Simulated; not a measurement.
The cost of calculations on Si2H6S2O

Si2H6S2O (SMILES O[Si]S.[SiH3]S) has 11 atoms, and is taken here as neutral and with spin multiplicity 1. A run at the RPA@PBE/aug-pcseg-1 level (185 basis functions) finished in 19 s, on 1 thread of an Intel Xeon at 2.7 GHz. Every run below took under a minute.

Neighbour distances include: Si–S 2.15 to 2.20 Å, Si–O 1.61 Å, S–H 1.32 to 1.33 Å, Si–H 1.45 to 1.46 Å. No bond of normal length joins SiH2SO and SiH4S, which come within 2.48 Å. Single points, run with an electronic-structure code. Settings: aug-pcseg-1 (185 functions). Hardware for each run: 1 thread of an Intel Xeon at 2.7 GHz.

Method       Energy (hartree)  Correlation energy (hartree)  Wall time  Notes
PBEsol       −1450.86442       –                             8.4 s
HF           −1451.22467       –                             4.8 s
B3LYP        −1454.27734       –                             14 s
LC-ωPBE      −1453.73390       –                             9.9 s
PBE0-D3(BJ)  −1453.58879       –                             9.9 s
RPA@PBE      −1452.30848       −1.13640                      19 s       21 frozen orbitals

With matching settings and hardware, PBE0-D3(BJ) took about 1.2 times as long as PBEsol. No ratio to PBEsol is drawn for RPA@PBE, since the runs differ in settings.

The RPA@PBE run was launched with:
    dft run run.yaml --threads 1 --pin off --max-ram 2610MiB --events-out events.jsonl --progress --plain --runs-dir runs

Times are wall-clock times, each measured once on a shared host, where other jobs can slow it. The program was a development build of December 2026, and later builds may differ in speed. Unless noted, its times include a search for a lower state from other starts. The results hold for the settings shown, and need not be converged.
